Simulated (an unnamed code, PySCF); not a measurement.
# Timings for CH2P: CCSD(T) and more

CH2P has 4 atoms, and is taken here with a charge of +1 and with spin multiplicity 1. A run at the CCSD(T)/jun-cc-pV(T+d)Z level (115 basis functions) needed 22 s in PySCF, on 1 thread of an Arm Neoverse V2.

Neighbour distances: C–P 1.61 Å, C–H 1.11 Å. Single points, run with PySCF 2.14.0 (with in-house routines). Hardware for each run: 1 thread of an Arm Neoverse V2.

| Method | Basis | Energy (hartree) | Correlation energy (hartree) | HOMO–LUMO gap (eV) | Wall time | Notes |
| --- | --- | --- | --- | --- | --- | --- |
| HF | jun-cc-pV(T+d)Z (115 functions) | −379.43852 | – | 10.35 | 0.35 s | density fitting |
| M06-2X | def2-TZVP (80 functions) | −380.25017 | – | 6.30 | 2.1 s | density fitting |
| MP2 | jun-cc-pV(T+d)Z (115 functions) | −379.70934 | −0.27080 | – | 1.9 s | 6 frozen orbitals |
| CCSD(T) | jun-cc-pV(T+d)Z (115 functions) | −379.75462 | −0.31607 | – | 22 s | 6 frozen orbitals |

No ratio to HF/jun-cc-pV(T+d)Z is drawn for M06-2X/def2-TZVP, MP2/jun-cc-pV(T+d)Z or CCSD(T)/jun-cc-pV(T+d)Z, since the runs differ in settings. MP2/jun-cc-pV(T+d)Z gives 86 % of the correlation energy of CCSD(T)/jun-cc-pV(T+d)Z.

Another geometry was used too. Neighbour distances: C–P 1.61 Å, C–H 1.09 Å. Single point, run with the unnamed code. Settings: def2-SVP (42 functions); no search from other starts. r²SCAN-D4 result: energy −380.06995 hartree.

The r²SCAN-D4/def2-SVP run was launched with `dft run input.yaml --threads 1 --pin off --max-ram 2610MiB --events-out events.jsonl --progress --plain --runs-dir runs`.

Times are wall-clock times, each measured once on a host shared with other jobs, which makes it rough. The results hold for the settings shown, and need not be converged.
